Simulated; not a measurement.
# Timings for C2H7FGe: r²SCAN and B3LYP5

C2H7FGe (SMILES FC[CH2][GeH3]) has 11 atoms, and is taken here as neutral and with spin multiplicity 3, which need not be its ground state. A run at the B3LYP5/cc-pVDZ level (104 basis functions) finished in 10 s, on 4 threads of an AMD EPYC 7B13 (Zen 3). Every run below took under a minute.

Neighbour distances include: Ge–C 1.97 Å, C–F 1.39 Å, C–C 1.51 Å, Ge–H 1.53 to 1.54 Å. Single point with forces, run with an electronic-structure code. Settings: cc-pVDZ (104 functions); restricted open-shell; density fitting. B3LYP5 took 10 s on 4 threads of an AMD EPYC 7B13 (Zen 3). Result: energy −2256.75483 hartree, dipole 3.45 D.

Another geometry was used too. Neighbour distances include: Ge–C 1.98 Å, C–F 1.38 Å, C–C 1.51 Å, Ge–H 1.49 to 1.50 Å. Single point, run with an electronic-structure code. Settings: def2-SVP (109 functions); unrestricted; no search from other starts. r²SCAN-D4 took 5.7 s on 2 threads of an Arm Neoverse V2. Result: energy −2256.46523 hartree.

The B3LYP5/cc-pVDZ run was launched with `dft run in.yaml --threads 4 --pin off --events-out ev --progress --plain --max-ram 10444MiB`.

Each time is the wall time of a single run on a shared host, where other jobs can slow it. The program was a development build of December 2026, and later builds may differ in speed. Unless noted, its times include a search for a lower state from other starts. Results belong to these settings; their convergence is not shown here.
